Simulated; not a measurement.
# What PBEsol and r²SCAN cost for AgAs2

The system is a crystal of composition AgAs2. A relaxation of cell and atoms at the r²SCAN level (3 atoms, 12×12×12 k mesh) took 1.8 min, on 1 thread of an Arm Neoverse V1. Every run below took under five minutes.

Starting cell: 3 atoms, space group Fm-3m, edges of 4.588 Å, angles of 60°, 22.76 Å³ per atom. Relaxation of cell and atoms, computed with an electronic-structure code. Settings: plane waves to 500 eV with PAW; a 12×12×12 k mesh; no spin polarisation. r²SCAN took 1.8 min on 1 thread of an Arm Neoverse V1. Result: relaxed volume 21.12 Å³/atom, no gap.

Starting cell: 3 atoms, space group Fm-3m, edges of 4.546 Å, angles of 60°, 22.15 Å³ per atom. Relaxation of cell and atoms, computed with an electronic-structure code. Settings: plane waves to 420 eV with PAW; a 12×12×12 k mesh; no spin polarisation. PBEsol took 44 s on 1 thread of an Arm Neoverse V1. Result: relaxed volume 20.47 Å³/atom, no gap.

The r²SCAN run was launched with `dft run input.yaml --threads 1 --pin off --max-ram 2560MiB --backend cpu --events-out ev --progress --plain --runs-dir out`.

Each time is the wall time of a single run on a shared host, where other jobs can slow it. The times of the program are those of a development build of December 2026. The results hold for the settings shown, and need not be converged.
